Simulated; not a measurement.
# The cost of calculations on CH8AlB2N

CH8AlB2N has 13 atoms, and is taken here as neutral and with spin multiplicity 1. A run at the CCSD(T)/def2-TZVPP level (278 basis functions) took 3.6 min, on 4 threads of an AMD EPYC 7R43 (Zen 3).

Neighbour distances include: Al–C 2.02 Å, Al–B 2.29 Å, B–N 1.39 Å, B–C 1.51 to 1.54 Å. Single points, computed with an electronic-structure code. Hardware for each run: 4 threads of an AMD EPYC 7R43 (Zen 3).

| Method | Basis | Energy (hartree) | Correlation energy (hartree) | HOMO–LUMO gap (eV) | Dipole (D) | Wall time | Notes |
| --- | --- | --- | --- | --- | --- | --- | --- |
| PBE-D4 | def2-TZVPP (278 functions) | −389.54435 | – | 4.75 | 3.45 | 4.5 s | also forces |
| r²SCAN-D4 | def2-TZVPP (278 functions) | −389.77616 | – | 5.28 | 3.40 | 8.0 s | also forces |
| PBE0-D4 | def2-TZVPP (278 functions) | −389.59622 | – | 6.72 | – | 5.5 s |  |
| ωB97M-V | def2-TZVPP (278 functions) | −389.79670 | – | 10.57 | 3.31 | 18 s | also forces |
| ωB97X-V | def2-TZVPP (278 functions) | −389.81461 | – | 10.97 | – | 12 s |  |
| B2PLYP | def2-TZVPP (278 functions) | −389.63605 | – | – | – | 9.0 s | 9 frozen orbitals |
| MP2 | def2-QZVPP (538 functions) | −389.09442 | −0.72575 | – | – | 40 s | 9 frozen orbitals |
| CCSD(T) | def2-TZVPP (278 functions) | −389.11722 | −0.76293 | – | – | 3.6 min | 9 frozen orbitals |

On like hardware and at like settings, r²SCAN-D4/def2-TZVPP took about 1.8 times as long as PBE-D4/def2-TZVPP, and ωB97M-V/def2-TZVPP about 3.9 times. No ratio to PBE-D4/def2-TZVPP is drawn for the other higher levels, since the runs differ in settings.

The CCSD(T)/def2-TZVPP run was launched with `dft run in.yaml --threads 4 --pin off --events-out ev --progress --plain --max-ram 10444MiB`.

Each time is the wall time of a single run on a shared host, where other jobs can slow it. The program was a development build of December 2026, and later builds may differ in speed. Unless noted, its times include a search for a lower state from other starts. Results belong to these settings; their convergence is not shown here.
